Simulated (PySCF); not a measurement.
# C2O4Sm at 2 levels of theory: results, times and hardware

C2O4Sm has 7 atoms, and is taken here with a charge of +1 and with spin multiplicity 1. A run at the B3LYP level (117 basis functions) took 11 s in PySCF, on 2 threads of an Arm Neoverse N1, building on an earlier run.

Neighbour distances: Sm–O 2.04 Å, Sm–C 3.00 Å, C–O 1.18 to 1.37 Å, C–C 1.57 Å. Single points with forces, computed with PySCF 2.14.0. Settings: Sm lcecp-1-SVP with ECP51, O def2-SVP, C def2-SVP (117 functions); density fitting; 5 f electrons in the core, outside the multiplicity; started from an earlier run. Hardware for each run: 2 threads of an Arm Neoverse N1.
- BLYP: 12 s; energy −411.32886 hartree, HOMO–LUMO gap 1.89 eV
- B3LYP: 11 s; energy −411.40179 hartree, HOMO–LUMO gap 3.57 eV

No ratio is drawn from the two times, because of a start from an earlier run.

The B3LYP run was launched with `OMP_NUM_THREADS=2 python run.py`.

Each time is the wall time of a single run on a host shared with other jobs, which makes it rough. The results hold for the settings shown, and need not be converged.
